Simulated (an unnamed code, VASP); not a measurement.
# BaMo2TeO9: results and run times by method

The system is a periodic cell of composition BaMo2TeO9. A run at the r²SCAN level (26 atoms, 4×3×3 k mesh) took 4.3 min in the unnamed code, on 1 thread of an Arm Neoverse V2.

Cell: 26 atoms, space group P2_1, edges of 5.535, 7.456 and 8.834 Å, angles of 90°, 90.9° and 90°, 14.02 Å³ per atom. Single points with forces, stress, populations and field gradients, run with the unnamed code. Settings: a 4×3×3 k mesh; no spin polarisation. Hardware for each run: 1 thread of an Arm Neoverse V2.

| Method | Basis | Gap (eV) | Pressure (GPa) | Largest force (eV/Å) | Wall time | Notes |
| --- | --- | --- | --- | --- | --- | --- |
| PBE | PAW, 420 eV | 2.78 | 3.0 | 0.012 | 2.1 min |  |
| r²SCAN | PAW, 500 eV | 3.06 | −1.6 | 0.742 | 4.3 min | also fields on a grid |

No cost ratio is given, since the runs differ in settings.

The cell is the same as above. Single point with forces, stress and field gradients, computed with VASP 6.6.1. Settings: plane waves to 580 eV with PAW (Ba_sv, Mo_sv, O, Te); a 4×3×3 k mesh; no spin polarisation. r²SCAN result: gap 3.06 eV, pressure −0.9 GPa, largest force 0.754 eV/Å.

The forces show that the atoms are well away from equilibrium.

The r²SCAN (unnamed code) run was launched with `dft run input.yaml --threads 1 --pin off --max-ram 3072MiB --backend cpu --events-out ev --progress --plain --runs-dir out`.

Times are wall-clock times, each measured once on a shared host, where other jobs can slow it. The unnamed code was a development build of December 2026, and later builds may differ in speed. Gaps are read on the k mesh, which can miss the band edges. The results hold for the settings shown, and need not be converged.
